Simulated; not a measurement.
# C2Ti2: results and run times by method

C2Ti2 has 4 atoms, and is taken here with a charge of +1 and with spin multiplicity 2. A run at the PBE0-D4/def2-TZVP level (152 basis functions) needed 7.5 s, on 4 threads of an Intel Xeon Platinum 8488C (Sapphire Rapids), building on an earlier run. Every run below took under a minute.

Neighbour distances: Ti–Ti 1.88 Å, Ti–C 2.02 Å, C–C 1.28 Å. Single points, run with an electronic-structure code. Settings: def2-TZVP (152 functions); unrestricted; no search from other starts; started from an earlier run. Each run used 4 threads of an Intel Xeon Platinum 8488C (Sapphire Rapids).

| Method | Energy (hartree) | Wall time |
| --- | --- | --- |
| PBE-D4 | −1774.09591 | 6.0 s |
| r²SCAN-D4 | −1774.50201 | 12 s |
| PBE0-D4 | −1774.09253 | 7.5 s |

No ratio to PBE-D4 is drawn for r²SCAN-D4 or PBE0-D4, because of a start from an earlier run. ⟨S²⟩ of the unrestricted determinant reaches 1.42, against 0.75 for a pure spin state.

The PBE0-D4 run was launched with `dft run in.yaml --threads 4 --pin off --events-out ev --progress --plain --max-ram 3916MiB`.

Each time is the wall time of a single run on a host shared with other jobs, which makes it rough. The program was a development build of December 2026, and later builds may differ in speed. The results hold for the settings shown, and need not be converged.
